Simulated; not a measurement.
Timings for AlSi3H6F: HF and r²SCAN

AlSi3H6F has 11 atoms, and is taken here as neutral and with spin multiplicity 1. A run at the r²SCAN-D4/def2-SVP level (116 basis functions) took 1.6 s, on 2 threads of an Intel Xeon 6975P-C (Granite Rapids). Every run below took under ten seconds.

Neighbour distances include: Si–Si 2.32 to 2.33 Å, Al–Si 2.43 to 2.59 Å, Al–F 1.66 Å, Si–H 1.46 to 1.52 Å. Single points, run with an electronic-structure code. Each one ran with 2 threads of an Intel Xeon 6975P-C (Granite Rapids).

Method     Basis                     Energy (hartree)  HOMO–LUMO gap (eV)  Wall time  Notes
r²SCAN-D4  def2-SVP (116 functions)  −1213.78416       1.96                1.6 s      no search from other starts
HF         STO-3G (47 functions)     −1197.29559       –                   0.18 s

No cost ratio is given, since the runs differ in settings.

The r²SCAN-D4/def2-SVP run was launched with:
    dft run input.yaml --threads 2 --pin off --max-ram 4350MiB --events-out events.jsonl --progress --plain --runs-dir runs

Times are wall-clock times, each measured once on a host shared with other jobs, which makes it rough. The program was a development build of December 2026, and later builds may differ in speed. Unless noted, its times include a search for a lower state from other starts. Results belong to these settings; their convergence is not shown here.
